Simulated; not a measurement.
# What HF and r²SCAN cost for CHFSSe

CHFSSe (SMILES F.[C-]1=[S+][Se]1) has 5 atoms, and is taken here as neutral and with spin multiplicity 1. A run at the r²SCAN-D4/def2-SVP level (83 basis functions) finished in 2.1 s, on 1 thread of an Arm Neoverse V2.

Neighbour distances: Se–S 2.26 Å, C–Se 1.85 Å, C–S 1.67 Å, F–H 0.96 Å. No bond of normal length joins CSSe and HF, which come within 1.79 Å. Single points, computed with an electronic-structure code. Each run used 1 thread of an Arm Neoverse V2.
- r²SCAN-D4 (def2-SVP, 83 functions; no search from other starts): 2.1 s; energy −2937.55966 hartree
- HF (STO-3G, 38 functions): 0.22 s; energy −2902.57276 hartree

No cost ratio is given, since the runs differ in settings.

The r²SCAN-D4/def2-SVP run was launched with `dft run input.yaml --threads 1 --pin off --max-ram 2610MiB --events-out events.jsonl --progress --plain --runs-dir runs`.

Times are wall-clock times, each measured once on a host shared with other jobs, which makes it rough. The program was a development build of December 2026, and later builds may differ in speed. Unless noted, its times include a search for a lower state from other starts. The results hold for the settings shown, and need not be converged.
